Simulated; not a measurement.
Timings for InGaNH3S: HF and r²SCAN

InGaNH3S has 7 atoms, and is taken here as neutral and with spin multiplicity 1. A run at the r²SCAN-D4/def2-SVP level (105 basis functions) took 1.2 s, on 2 threads of an Intel Xeon 6975P-C (Granite Rapids). Every run below took under ten seconds.

Neighbour distances include: In–S 2.95 Å, In–N 2.48 Å, Ga–S 2.83 Å, Ga–N 2.17 Å. No bond of normal length joins InGaNH2S and H, which come within 1.95 Å. Single points, run with an electronic-structure code. Hardware for each run: 2 threads of an Intel Xeon 6975P-C (Granite Rapids).

Method     Basis                     Energy (hartree)  HOMO–LUMO gap (eV)  Wall time  Notes
r²SCAN-D4  def2-SVP (105 functions)  −2569.30619       3.22                1.2 s      no search from other starts; core potential
HF         STO-3G (62 functions)     −8032.21894       –                   3.0 s

No cost ratio is given, since the runs differ in settings.

The r²SCAN-D4/def2-SVP run was launched with:
    dft run input.yaml --threads 2 --pin off --max-ram 4350MiB --events-out events.jsonl --progress --plain --runs-dir runs

Times are wall-clock times, each measured once on a shared host, where other jobs can slow it. The program was a development build of December 2026, and later builds may differ in speed. Unless noted, its times include a search for a lower state from other starts. Results belong to these settings; their convergence is not shown here.
